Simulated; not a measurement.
# Timings for C2H7GaO: PBE, CCSD(T) and more

C2H7GaO (SMILES C[O][GaH][CH3]) has 11 atoms, and is taken here as neutral and with spin multiplicity 3, which need not be its ground state. A run at the CCSD(T)/cc-pVDZ level (104 basis functions) needed 5.5 min, on 1 thread of an Arm Neoverse V1. Every run below took under ten minutes.

Neighbour distances include: Ga–O 1.79 Å, Ga–C 1.96 Å, C–O 1.40 Å, Ga–H 1.56 Å. Single points, run with an electronic-structure code. Settings: unrestricted. Each run used 1 thread of an Arm Neoverse V1.

| Method | Basis | Energy (hartree) | Correlation energy (hartree) | Wall time | Notes |
| --- | --- | --- | --- | --- | --- |
| PBE | cc-pVDZ (104 functions) | −2079.80712 | – | 44 s |  |
| revPBE | cc-pVDZ (104 functions) | −2080.10885 | – | 39 s |  |
| HF | cc-pVDZ (104 functions) | −2077.72954 | – | 51 s |  |
| B3LYP | 6-31G* (94 functions) | −2080.09754 | – | 57 s |  |
| MP2 | cc-pVDZ (104 functions) | −2078.25148 | −0.52195 | 39 s | 12 frozen orbitals |
| CCSD(T) | cc-pVDZ (104 functions) | −2078.32975 | −0.60021 | 5.5 min | 12 frozen orbitals |

No ratio to PBE/cc-pVDZ is drawn for B3LYP/6-31G*, MP2/cc-pVDZ or CCSD(T)/cc-pVDZ, because of different settings or searches for a lower state. MP2/cc-pVDZ gives 87 % of the correlation energy of CCSD(T)/cc-pVDZ.

The CCSD(T)/cc-pVDZ run was launched with `dft run run.yaml --threads 1 --pin off --max-ram 2610MiB --events-out events.jsonl --progress --plain --runs-dir runs`.

Times are wall-clock times, each measured once on a host shared with other jobs, which makes it rough. The program was a development build of December 2026, and later builds may differ in speed. Unless noted, its times include a search for a lower state from other starts. Results belong to these settings; their convergence is not shown here.
